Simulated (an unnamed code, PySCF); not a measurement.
# The cost of calculations on C2H4OS

C2H4OS (SMILES CC(O)=S) has 8 atoms, and is taken here as neutral and with spin multiplicity 1. A run at the CCSD(T)/def2-TZVPP level (191 basis functions) needed 65 s in the unnamed code, on 2 threads of an Arm Neoverse V1.

Neighbour distances include: C–S 1.63 Å, C–O 1.33 Å, C–C 1.49 Å, O–H 0.97 Å. Single points, computed with the unnamed code. Hardware for each run: 2 threads of an Arm Neoverse V1.

| Method | Basis | Energy (hartree) | Correlation energy (hartree) | HOMO–LUMO gap (eV) | Dipole (D) | Wall time | Notes |
| --- | --- | --- | --- | --- | --- | --- | --- |
| LDA | def2-TZVPP (191 functions) | −549.47806 | – | 3.10 | – | 1.2 s |  |
| BLYP-D4 | def2-TZVPP (191 functions) | −552.07635 | – | 3.12 | – | 2.1 s |  |
| B97M-V | def2-TZVPP (191 functions) | −551.99052 | – | 3.66 | – | 10 s |  |
| r²SCAN-D4 | def2-TZVPP (191 functions) | −552.00339 | – | 3.53 | 2.02 | 5.0 s | also forces |
| BHLYP-D4 | def2-TZVPP (191 functions) | −552.02515 | – | 7.48 | – | 2.9 s |  |
| HSE06-D4 | def2-TZVPP (191 functions) | −551.78691 | – | 4.52 | – | 3.0 s |  |
| PBE0-D4 | def2-TZVPP (191 functions) | −551.80236 | – | 5.31 | – | 2.6 s |  |
| PBE-QIDH | def2-TZVPP (191 functions) | −551.68768 | – | – | – | 5.5 s | 8 frozen orbitals |
| MP2 | def2-QZVPP (361 functions) | −551.34710 | −0.79803 | – | – | 19 s | 8 frozen orbitals |
| RPA@PBE | def2-TZVPP (191 functions) | −551.67817 | −1.19582 | – | – | 4.7 s | 8 frozen orbitals |
| CCSD(T) | def2-TZVPP (191 functions) | −551.33717 | −0.80638 | – | – | 65 s | 8 frozen orbitals |

On like hardware and at like settings, PBE-QIDH/def2-TZVPP took about 4.4 times as long as LDA/def2-TZVPP, RPA@PBE/def2-TZVPP about 3.8 times and CCSD(T)/def2-TZVPP about 52 times. No ratio to LDA/def2-TZVPP is drawn for r²SCAN-D4/def2-TZVPP or MP2/def2-QZVPP, since the runs differ in settings.

Another geometry was used too. Neighbour distances include: C–S 1.63 Å, C–O 1.34 Å, C–C 1.50 Å, O–H 0.97 Å. Single points, run with PySCF 2.14.0 (with in-house routines). Settings: def2-TZVP (154 functions); density fitting. Each run used 1 thread of an Arm Neoverse N1.

| Method | Energy (hartree) | HOMO–LUMO gap (eV) | Dipole (D) |
| --- | --- | --- | --- |
| PBE-D3(BJ) | −551.75448 | 2.91 | 4.22 |
| r²SCAN-D3(BJ) | −551.99044 | 3.28 | 4.41 |
| HF | −550.51655 | 11.66 | 4.82 |
| PBE0-D3(BJ) | −551.78980 | 5.06 | 4.37 |

The CCSD(T)/def2-TZVPP run was launched with `dft run in.yaml --threads 2 --pin off --events-out ev --progress --plain --max-ram 4352MiB`.

Each time is the wall time of a single run on a host shared with other jobs, which makes it rough. The times of the unnamed code are those of a development build of December 2026. Unless noted, its times include a search for a lower state from other starts. Results belong to these settings; their convergence is not shown here.
